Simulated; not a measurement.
# C2H6InS at 11 levels of theory: results, times and hardware

C2H6InS (SMILES [CH2][In]([CH3])[SH]) has 10 atoms, and is taken here as neutral and with spin multiplicity 2. A run at the CCSD(T)/def2-SVP level (102 basis functions) took 15 s, on 4 threads of an Arm Neoverse V2. Every run below took under a minute.

Neighbour distances: In–S 2.40 Å, In–C 2.11 to 2.14 Å, S–H 1.34 Å, C–H 1.09 Å. Single points, computed with an electronic-structure code. Settings: unrestricted; core potential. Hardware for each run: 4 threads of an Arm Neoverse V2.

| Method | Basis | Energy (hartree) | Correlation energy (hartree) | Dipole (D) | Wall time | Notes |
| --- | --- | --- | --- | --- | --- | --- |
| LDA | def2-TZVPP (238 functions) | −665.68974 | – | – | 2.3 s |  |
| revPBE-D4 | def2-TZVPP (238 functions) | −668.13075 | – | – | 2.9 s |  |
| B97M-V | def2-TZVPP (238 functions) | −668.05918 | – | – | 13 s |  |
| r²SCAN-D4 | def2-TZVPP (238 functions) | −668.15671 | – | 2.31 | 7.5 s | also forces |
| BHLYP-D4 | def2-TZVPP (238 functions) | −668.03581 | – | – | 5.5 s |  |
| HSE06-D4 | def2-TZVPP (238 functions) | −667.91067 | – | – | 5.5 s |  |
| PBE0-D4 | def2-TZVPP (238 functions) | −667.92499 | – | – | 4.9 s |  |
| B2PLYP | def2-TZVPP (238 functions) | −667.73752 | – | – | 7.0 s | 11 frozen orbitals |
| MP2 | def2-TZVPP (238 functions) | −666.78815 | −0.79076 | – | 4.6 s | 11 frozen orbitals |
| RPA@PBE | def2-TZVPP (238 functions) | −667.22786 | −1.28525 | – | 7.5 s | 11 frozen orbitals |
| CCSD(T) | def2-SVP (102 functions) | −666.31258 | −0.55191 | – | 15 s | 11 frozen orbitals |

No ratio to LDA/def2-TZVPP is drawn for the higher levels, because of different settings or searches for a lower state.

The CCSD(T)/def2-SVP run was launched with `dft run in.yaml --threads 4 --pin off --events-out ev --progress --plain --max-ram 10444MiB`.

Times are wall-clock times, each measured once on a host shared with other jobs, which makes it rough. The program was a development build of December 2026, and later builds may differ in speed. Unless noted, its times include a search for a lower state from other starts. Results belong to these settings; their convergence is not shown here.
